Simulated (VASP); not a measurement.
# Timings for KSe: PBEsol, r²SCAN and more

The system is a crystal of composition KSe. A run at the r²SCAN level (2 atoms, 9×9×9 k mesh) finished in 2.2 min in VASP, with 1 MPI rank on an AMD EPYC 7R13 (Zen 3). Every run below took under five minutes.

Cell: 2 atoms, space group Fm-3m, edges of 4.770 Å, angles of 60°, 38.37 Å³ per atom. Single points, computed with VASP 6.6.1. Settings: plane waves to 500 eV with PAW (K_sv, Se); a 7×7×7 k mesh; no spin polarisation. Hardware for each run: 1 MPI rank on an Intel Xeon Platinum 8375C (Ice Lake).
- PBEsol: 15 s; no gap, pressure −1.2 GPa
- RPBE: 17 s; no gap, pressure 1.1 GPa

Another cell: 2 atoms, space group Fm-3m, edges of 4.412 Å, angles of 60°, 30.37 Å³ per atom. Single point with fields on a grid, computed with VASP 6.6.1. Settings: plane waves to 550 eV with PAW (K_sv, Se); a 9×9×9 k mesh; no spin polarisation. r²SCAN took 2.2 min with 1 MPI rank on an AMD EPYC 7R13 (Zen 3). Result: no gap, pressure 4.3 GPa.

The time of r²SCAN includes a first step with PBE, which took 25 s. A busy host probably lengthened the run of r²SCAN.

Each step of the r²SCAN run was launched with `mpirun -np 1 vasp_std > vasp.out`.

Times are wall-clock times, each measured once on a shared host, where other jobs can slow it. The results hold for the settings shown, and need not be converged.
